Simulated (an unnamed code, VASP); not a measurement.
# What r²SCAN cost for AuBF4

The system is a crystal of composition AuBF4. A relaxation of cell and atoms at the r²SCAN+rVV10 level (6 atoms, 6×6×6 k mesh) needed 68 s in the unnamed code, on 2 threads of an Arm Neoverse V2.

Starting cell: 6 atoms, space group R-3m, edges of 5.874 Å, angles of 43.9°, 14.75 Å³ per atom. Relaxation of cell and atoms, computed with the unnamed code. Further output: fields on a grid. Settings: plane waves to 500 eV with PAW; a 6×6×6 k mesh; no spin polarisation. r²SCAN+rVV10 took 68 s on 2 threads of an Arm Neoverse V2. Result: relaxed volume 13.99 Å³/atom, gap 2.85 eV.

The cell is the same as at the start above. Single point with forces and stress, computed with VASP 6.6.1. Settings: plane waves to 600 eV with PAW (Au, B, F); a 6×6×6 k mesh; no spin polarisation. PBEsol result: gap 2.47 eV, pressure 0.2 GPa, largest force 0.299 eV/Å.

The r²SCAN+rVV10 run was launched with `dft run input.yaml --threads 2 --pin off --max-ram 2211MiB --backend cpu --events-out ev --progress --plain --runs-dir out`.

Times are wall-clock times, each measured once on a shared host, where other jobs can slow it. The unnamed code was a development build of December 2026, and later builds may differ in speed. Gaps are read on the k mesh, which can miss the band edges. Results belong to these settings; their convergence is not shown here.
